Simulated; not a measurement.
CH10AsSi2: results and run times by method

CH10AsSi2 (SMILES [SiH3]C[SiH2][AsH3+]) has 14 atoms, and is taken here with a charge of +1 and with spin multiplicity 1. A run at the r²SCAN-D4/def2-SVP level (132 basis functions) finished in 1.3 s, on 2 threads of an AMD EPYC 9R45 (Zen 5). Every run below took under ten seconds.

Neighbour distances include: Si–As 2.52 Å, Si–C 1.88 to 1.95 Å, As–H 1.47 to 1.48 Å, Si–H 1.46 to 1.48 Å. Single points, computed with an electronic-structure code. Hardware for each run: 2 threads of an AMD EPYC 9R45 (Zen 5).

Method     Basis                     Energy (hartree)  Wall time  Notes
r²SCAN-D4  def2-SVP (132 functions)  −2858.13044       1.3 s      no search from other starts
HF         STO-3G (51 functions)     −2823.59771       0.20 s

No cost ratio is given, since the runs differ in settings.

The r²SCAN-D4/def2-SVP run was launched with:
    dft run input.yaml --threads 2 --pin off --max-ram 4350MiB --events-out events.jsonl --progress --plain --runs-dir runs

Times are wall-clock times, each measured once on a host shared with other jobs, which makes it rough. The times of the program are those of a development build of December 2026. Unless noted, its times include a search for a lower state from other starts. Results belong to these settings; their convergence is not shown here.
